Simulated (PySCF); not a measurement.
# C3H12NPSi2 at 2 levels of theory: results, times and hardware

C3H12NPSi2 (SMILES [SiH3]N[SiH](P)C1CC1) has 19 atoms, and is taken here as neutral and with spin multiplicity 1. An NMR calculation at the HSE06/6-311G** level (222 basis functions) finished in 71 s in PySCF, on 1 thread of an Arm Neoverse V1. Every run below took under five minutes.

Neighbour distances include: Si–P 2.25 Å, Si–N 1.73 Å, Si–C 1.89 Å, C–C 1.49 to 1.50 Å. NMR calculations, computed with PySCF 2.14.0 (with in-house routines). Settings: density fitting. Each one ran with 1 thread of an Arm Neoverse V1.

| Method | Basis | Mean C shielding (ppm) | Mean H shielding (ppm) | HOMO–LUMO gap (eV) | Wall time | Notes |
| --- | --- | --- | --- | --- | --- | --- |
| HSE06 | 6-311G** (222 functions) | 187.4 | 30.07 | 6.43 | 71 s |  |
| PBE0 | pcSseg-1 (200 functions) | 185.0 | 29.82 | 7.36 | 31 s | also field gradients |

No cost ratio is given, since the runs differ in settings.

Each time is the wall time of a single run on a shared host, where other jobs can slow it. The results hold for the settings shown, and need not be converged.
